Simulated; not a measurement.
The cost of calculations on ZrSb

The system is a crystal of composition ZrSb. A run at the r²SCAN level (2 atoms, 10×10×10 k mesh) took 8.2 s, on 2 threads of an Arm Neoverse V2. Every run below took under ten seconds.

Cell: 2 atoms, space group F-43m, edges of 4.621 Å, angles of 60°, 34.88 Å³ per atom. Single points with forces, stress and populations, computed with an electronic-structure code. Settings: a 10×10×10 k mesh; no spin polarisation. Each run used 2 threads of an Arm Neoverse V2.

Method  Basis        Gap (eV)  Pressure (GPa)  Wall time  Notes
LDA     PAW, 420 eV  none      −3.6            3.3 s
PBEsol  PAW, 420 eV  none      −2.2            3.1 s
r²SCAN  PAW, 500 eV  none      −0.4            8.2 s      also fields on a grid

No ratio to LDA is drawn for r²SCAN, since the runs differ in settings.

The r²SCAN run was launched with:
    dft run input.yaml --threads 2 --pin off --max-ram 2662MiB --backend cpu --events-out ev --progress --plain --runs-dir out

Each time is the wall time of a single run on a host shared with other jobs, which makes it rough. The program was a development build of December 2026, and later builds may differ in speed. Results belong to these settings; their convergence is not shown here.
